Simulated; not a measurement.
# The cost of calculations on C7H8CuN

C7H8CuN has 17 atoms, and is taken here with a charge of +1 and with spin multiplicity 2. A run at the PBE0-D4/def2-TZVP level (341 basis functions) finished in 33 s, on 4 threads of an Arm Neoverse V2.

Neighbour distances include: Cu–N 1.91 Å, Cu–C 1.87 Å, C–N 1.35 Å, C–C 1.35 to 1.40 Å. Single points, computed with an electronic-structure code. Settings: def2-TZVP (341 functions); unrestricted; no search from other starts. Each one ran with 4 threads of an Arm Neoverse V2.

| Method | Energy (hartree) | Wall time | Notes |
| --- | --- | --- | --- |
| PBE-D4 | −1966.02423 | 27 s | started from an earlier run |
| r²SCAN-D4 | −1966.47255 | 60 s | started from an earlier run |
| PBE0-D4 | −1966.03799 | 33 s |  |

No ratio to PBE-D4 is drawn for r²SCAN-D4 or PBE0-D4, because of different settings or a start from an earlier run.

The PBE0-D4 run was launched with `dft run in.yaml --threads 4 --pin off --events-out ev --progress --plain --max-ram 4787MiB`.

Each time is the wall time of a single run on a host shared with other jobs, which makes it rough. The program was a development build of December 2026, and later builds may differ in speed. The results hold for the settings shown, and need not be converged.
